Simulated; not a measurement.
# What PBE and r²SCAN cost for MgZr4N2

The system is a crystal of composition MgZr4N2. A run at the r²SCAN level (7 atoms, 14×14×14 k mesh) finished in 2.6 min, on 1 thread of an Arm Neoverse V2. Every run below took under five minutes.

Starting cell: 7 atoms, space group I4/mmm, edges of 6.770 Å, angles of 145.4°, 145.4° and 49.7°, 14.21 Å³ per atom. Relaxation of cell and atoms, run with an electronic-structure code. Settings: plane waves to 420 eV with PAW; a 6×6×6 k mesh; no spin polarisation. PBE took 2.3 min on 1 thread of an Arm Neoverse V2. Result: relaxed volume 19.28 Å³/atom, no gap.

Another cell: 7 atoms, space group I4/mmm, edges of 11.222 Å, angles of 163.2°, 163.2° and 23.8°, 16.79 Å³ per atom. Single point with forces and stress, run with an electronic-structure code. Settings: plane waves to 500 eV with PAW; a 14×14×14 k mesh; no spin polarisation. r²SCAN took 2.6 min on 1 thread of an Arm Neoverse V2. Result: no gap, pressure −0.4 GPa, largest force 0.050 eV/Å.

The r²SCAN run was launched with `dft run input.yaml --threads 1 --pin off --max-ram 2560MiB --backend cpu --events-out ev --progress --plain --runs-dir out`.

Each time is the wall time of a single run on a shared host, where other jobs can slow it. The program was a development build of December 2026, and later builds may differ in speed. The results hold for the settings shown, and need not be converged.
